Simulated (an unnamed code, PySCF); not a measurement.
What CCSD(T) cost for C6H6OS

C6H6OS (SMILES Oc1cccc(S)c1) has 14 atoms, and is taken here as neutral and with spin multiplicity 1. A run at the CCSD(T)/def2-SVP level (146 basis functions) finished in 1.9 min in the unnamed code, on 2 threads of an Arm Neoverse N1.

Neighbour distances include: C–S 1.77 Å, C–O 1.36 Å, C–C 1.38 to 1.39 Å, S–H 1.33 Å. NMR calculations, run with PySCF 2.14.0 (with in-house routines). Settings: pcSseg-1 (173 functions); density fitting. Each run used 1 thread of an Intel Xeon at 2.8 GHz.

Method    Mean C shielding (ppm)  Mean H shielding (ppm)  HOMO–LUMO gap (eV)
PBE       52.5                    25.97                   4.10
mPW1PW91  53.2                    25.95                   6.01

Another geometry was used too. Neighbour distances include: C–S 1.78 Å, C–O 1.36 Å, C–C 1.39 to 1.40 Å, S–H 1.35 Å. Single points, computed with the unnamed code. Each one ran with 2 threads of an Arm Neoverse N1.

Method   Basis                       Energy (hartree)  Correlation energy (hartree)  Wall time  Notes
MP2      def2-TZVPP (343 functions)  −704.57408        −1.35759                      38 s       12 frozen orbitals
CCSD(T)  def2-SVP (146 functions)    −703.92451        −1.18998                      1.9 min    12 frozen orbitals

No ratio is drawn from the two times, since the runs differ in settings.

Neighbour distances include: C–S 1.77 Å, C–O 1.36 Å, C–C 1.38 to 1.39 Å, S–H 1.33 Å. Single point, computed with the unnamed code. Settings: def2-SVP (146 functions); no search from other starts. r²SCAN-D4 took 7.5 s on 2 threads of an Arm Neoverse N1. Result: energy −705.11721 hartree, HOMO–LUMO gap 4.45 eV.

The CCSD(T)/def2-SVP run was launched with:
    dft run input.yaml --threads 2 --pin off --max-ram 5220MiB --events-out events.jsonl --progress --plain --runs-dir runs

Times are wall-clock times, each measured once on a shared host, where other jobs can slow it. The times of the unnamed code are those of a development build of December 2026. Unless noted, its times include a search for a lower state from other starts. The results hold for the settings shown, and need not be converged.
